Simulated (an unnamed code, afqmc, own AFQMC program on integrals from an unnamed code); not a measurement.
# Timings for AlSF: PBE, CCSDT(Q) and more

AlSF has 3 atoms, and is taken here as neutral and with spin multiplicity 1. A run at the CCSDT(Q)/cc-pVDZ level (50 basis functions) finished in 13 s in the unnamed code, on 1 thread of an Arm Neoverse V1.

Neighbour distances: Al–S 2.00 Å, Al–F 1.63 Å. Single points, run with the unnamed code. Each run used 1 thread of an Arm Neoverse V1.

| Method | Basis | Energy (hartree) | Correlation energy (hartree) | HOMO–LUMO gap (eV) | Dipole (D) | Wall time | Notes |
| --- | --- | --- | --- | --- | --- | --- | --- |
| LDA | cc-pVDZ (50 functions) | −737.49093 | – | – | – | 0.57 s |  |
| PBE | cc-pVDZ (50 functions) | −740.14918 | – | 2.98 | – | 0.84 s |  |
| r²SCAN | cc-pVDZ (50 functions) | −740.45803 | – | – | 2.21 | 2.3 s | also forces |
| HF | 6-31G* (53 functions) | −738.94736 | – | 10.18 | – | 0.33 s |  |
| B3LYP | cc-pVDZ (50 functions) | −740.58569 | – | – | – | 1.2 s |  |
| BHLYP | cc-pVDZ (50 functions) | −740.51594 | – | – | – | 1.2 s |  |
| ωB97M-V | cc-pVDZ (50 functions) | −740.49779 | – | 8.82 | 2.31 | 7.0 s | also forces |
| B2PLYP | cc-pVDZ (50 functions) | −740.22737 | – | – | – | 1.7 s | 11 frozen orbitals |
| MP2 | def2-SVP (50 functions) | −739.05534 | −0.36313 | – | – | 0.30 s | 11 frozen orbitals |
| RPA@PBE | cc-pVDZ (50 functions) | −739.51689 | −0.56508 | – | – | 1.3 s | 11 frozen orbitals |
| MRCISD+Q(12,8) | 6-31G (35 functions) | −739.08431 | – | – | – | 3.8 s | frozen core |
| CCSD | cc-pVDZ (50 functions) | −739.36161 | −0.38170 | – | – | 0.60 s | 11 frozen orbitals |
| BCCD(T) | cc-pVDZ (50 functions) | −739.37220 | −0.39229 | – | – | 0.78 s | 11 frozen orbitals |
| CCSDT(Q) | cc-pVDZ (50 functions) | −739.37415 | −0.39424 | – | – | 13 s | 11 frozen orbitals |

On like hardware and at like settings, B2PLYP/cc-pVDZ took about 1.4 times as long as B3LYP/cc-pVDZ, RPA@PBE/cc-pVDZ about 1.1 times and CCSDT(Q)/cc-pVDZ about 10 times. No ratio to B3LYP/cc-pVDZ is drawn for the other higher levels, because of different settings or a very short run.

The geometry is the same as above. Single point, computed with afqmc (an in-house AFQMC program). Settings: cc-pVDZ (50 functions); 16 correlated electrons; integrals made beforehand. AFQMC/HF (phaseless, with the HF trial state; statistical error 2.47 millihartree) result: energy −739.37488 hartree.

The CCSDT(Q)/cc-pVDZ run was launched with `dft run in.yaml --threads 1 --pin off --events-out ev --progress --plain --max-ram 2393MiB`.

Each time is the wall time of a single run on a host shared with other jobs, which makes it rough. The times of the unnamed code are those of a development build of December 2026. Unless noted, its times include a search for a lower state from other starts. The results hold for the settings shown, and need not be converged.
